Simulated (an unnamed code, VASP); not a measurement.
# What PBE and G₀W₀@PBE cost for MgO

The system is a crystal of composition MgO. A run at the G₀W₀@PBE level (2 atoms, 6×6×6 k mesh) finished in 31 s in the unnamed code, on one NVIDIA H100 GPU and 2 threads of an AMD EPYC 7R13 (Zen 3).

Cell: 2 atoms, space group Pm-3m, edges of 2.623 Å, angles of 90°, 9.03 Å³ per atom. Single points, computed with the unnamed code. Settings: a 6×6×6 k mesh; no spin polarisation.

| Method | Basis | Gap (eV) | Pressure (GPa) | Correlation energy (eV/atom) | Wall time | Hardware | Notes |
| --- | --- | --- | --- | --- | --- | --- | --- |
| PBE | PAW, 420 eV | 2.64 | 6.2 | – | 0.53 s | 4 threads, Arm Neoverse N1 | also forces and stress |
| r²SCAN | PAW, 500 eV | 3.49 | 0.0 | – | 3.5 s | 4 threads, Intel Xeon at 2.5 GHz (Skylake/Cascade Lake) | also forces and stress |
| HF | PAW, 420 eV | 12.94 | −4.4 | – | 12 s | 4 threads, Arm Neoverse N1 | also forces, stress, bands on a path and fields on a grid |
| HSE06 | PAW, 420 eV | 4.20 | −0.8 | – | 11 s | 4 threads, Arm Neoverse N1 | also forces, stress and bands on a path |
| LC-ωPBE | PAW, 420 eV | 9.80 | −1.4 | – | 7.3 s | 4 threads, Arm Neoverse N1 | also forces and stress |
| PBE0 | PAW, 420 eV | 4.94 | −0.6 | – | 11 s | 4 threads, Arm Neoverse N1 | also forces, stress and bands on a path |
| RPA@PBE | norm-conserving potentials, 1240 eV | – | – | −12.124 | 6.5 min | 1 × NVIDIA H100 + 2 threads, AMD EPYC 7R13 (Zen 3) | response to 480 eV, extrapolated |
| G₀W₀@HSE06 | PAW, 420 eV | 5.37 | – | – | 36 s | 1 × NVIDIA H100 + 2 threads, AMD EPYC 7R13 (Zen 3) | 99 empty bands; screening to 180 eV; contour deformation |
| G₀W₀@PBE | PAW, 420 eV | 4.66 | – | – | 31 s | 1 × NVIDIA H100 + 2 threads, AMD EPYC 7R13 (Zen 3) | 192 empty bands; screening to 260 eV; contour deformation |
| G₀W₀@PBE0 | PAW, 420 eV | 5.58 | – | – | 44 s | 1 × NVIDIA H100 + 2 threads, AMD EPYC 7R13 (Zen 3) | 99 empty bands; screening to 180 eV; contour deformation |

No ratio to PBE is drawn for the higher levels, because of different hardware or settings or a very short run. The gap is 1.56 eV wider with HSE06 than with PBE. The 5.37 eV of G₀W₀@HSE06 is a quasiparticle gap; its starting point has 4.20 eV.

The starting cell is the same as above. Relaxations of cell and atoms, computed with VASP 6.6.1. Settings: plane waves to 600 eV with PAW (Mg, O); no spin polarisation. Each one ran with 1 MPI rank on an Intel Xeon Platinum 8259CL (Cascade Lake).

| Method | k mesh | Relaxed volume (Å³/atom) | Gap (eV) |
| --- | --- | --- | --- |
| r²SCAN | 8×8×8 | 8.95 | 3.54 |
| HSE06 | 6×6×6 | 8.95 | 4.23 |

Each step of the HSE06 (VASP) run was launched with `mpirun -np 1 vasp_std > vasp.out`.

Times are wall-clock times, each measured once on a shared host, where other jobs can slow it. Other jobs may have used the GPU too. The unnamed code was a development build of December 2026, and later builds may differ in speed. Gaps are read on the k mesh, which can miss the band edges. Results belong to these settings; their convergence is not shown here.
